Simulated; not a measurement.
How long does CCSD(T) take for C4H12GaN2?

C4H12GaN2 has 19 atoms, and is taken here as neutral and with spin multiplicity 2. A run at the CCSD(T)/def2-TZVPP level took 2.0 min, on one NVIDIA H100 GPU and 4 threads of an AMD EPYC 7R13 (Zen 3). Every run below took under five minutes.

Neighbour distances: Ga–N 1.86 Å, C–N 1.44 Å, C–H 1.10 to 1.11 Å. Single points, computed with an electronic-structure code. Settings: def2-TZVPP; unrestricted. Each one ran with one NVIDIA H100 GPU and 4 threads of an AMD EPYC 7R13 (Zen 3).

Method     Energy (hartree)  Dipole (D)  Wall time  Notes
LDA        −2188.64772       0.91        5.5 s      also forces
PBE-D4     −2193.44393       0.73        5.9 s      also forces
B97M-V     −2193.68877       0.57        6.4 s      also forces
r²SCAN-D4  −2193.90971       0.53        4.4 s      also forces
B3LYP-D4   −2194.16445       0.43        4.4 s      also forces
PBE0-D4    −2193.51157       0.33        3.9 s      also forces
ωB97M-V    −2193.83118       0.14        8.3 s      also forces
PBE-QIDH   −2193.12381       –           4.7 s
MP2        −2192.01568       –           3.2 s
CCSD(T)    −2192.12538       –           2.0 min

No ratio to PBE-D4 is drawn for the higher levels, because of different settings or searches for a lower state.

Each time is the wall time of a single run on a host shared with other jobs, which makes it rough. Other jobs may have used the GPU too. The times of the program are those of a development build of December 2026. Unless noted, its times include a search for a lower state from other starts. The results hold for the settings shown, and need not be converged.
